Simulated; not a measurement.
# Timings for TlI: PBE, G₀W₀@PBE and more

The system is a crystal of composition TlI. A run at the G₀W₀@PBE level (4 atoms, 6×6×2 k mesh) needed 11 min, on 2 threads of an Arm Neoverse V1.

Cell: 4 atoms, space group P6_3/mmc, edges of 5.987, 5.987 and 7.031 Å, angles of 90°, 90° and 120°, 54.55 Å³ per atom. Single points, computed with an electronic-structure code. Settings: no spin polarisation.

| Method | Basis | k mesh | Gap (eV) | Pressure (GPa) | Wall time | Hardware | Notes |
| --- | --- | --- | --- | --- | --- | --- | --- |
| PBE | PAW, 420 eV | 6×6×4 | 2.81 | 0.3 | 12 s | 2 threads, Arm Neoverse V1 | also forces, stress and bands on a path |
| r²SCAN | PAW, 500 eV | 6×6×4 | 3.22 | 0.0 | 15 s | 2 threads, Arm Neoverse V1 | also forces, stress and bands on a path |
| HSE06 | PAW, 420 eV | 6×6×2 | 3.52 | 0.5 | 2.3 min | 4 threads, Arm Neoverse V1 | also forces, stress, bands on a path and fields on a grid |
| G₀W₀@PBE | PAW, 420 eV | 6×6×2 | 3.96 | – | 11 min | 2 threads, Arm Neoverse V1 | 354 empty bands; screening to 80 eV; contour deformation |

No ratio to PBE is drawn for r²SCAN, HSE06 or G₀W₀@PBE, since the runs differ in hardware or settings. The 3.96 eV of G₀W₀@PBE is a quasiparticle gap; its starting point has 2.79 eV.

Starting cell: 4 atoms, space group P6_3/mmc, edges of 6.031, 6.031 and 7.105 Å, angles of 90°, 90° and 120°, 55.95 Å³ per atom. Relaxations of cell and atoms, run with an electronic-structure code. Settings: a 6×6×4 k mesh; no spin polarisation. Each run used 2 threads of an Arm Neoverse V1.

| Method | Basis | Relaxed volume (Å³/atom) | Gap (eV) | Wall time |
| --- | --- | --- | --- | --- |
| PBEsol | PAW, 420 eV | 51.14 | 2.61 | 29 s |
| r²SCAN | PAW, 500 eV | 54.55 | 3.22 | 55 s |

No ratio is drawn from the two times, since the runs differ in settings.

The G₀W₀@PBE run was launched with `dft run input.yaml --threads 2 --pin off --max-ram 3686MiB --backend cpu --events-out ev --progress --plain --runs-dir out`.

Each time is the wall time of a single run on a shared host, where other jobs can slow it. The program was a development build of December 2026, and later builds may differ in speed. Gaps are read on the k mesh, which can miss the band edges. Results belong to these settings; their convergence is not shown here.
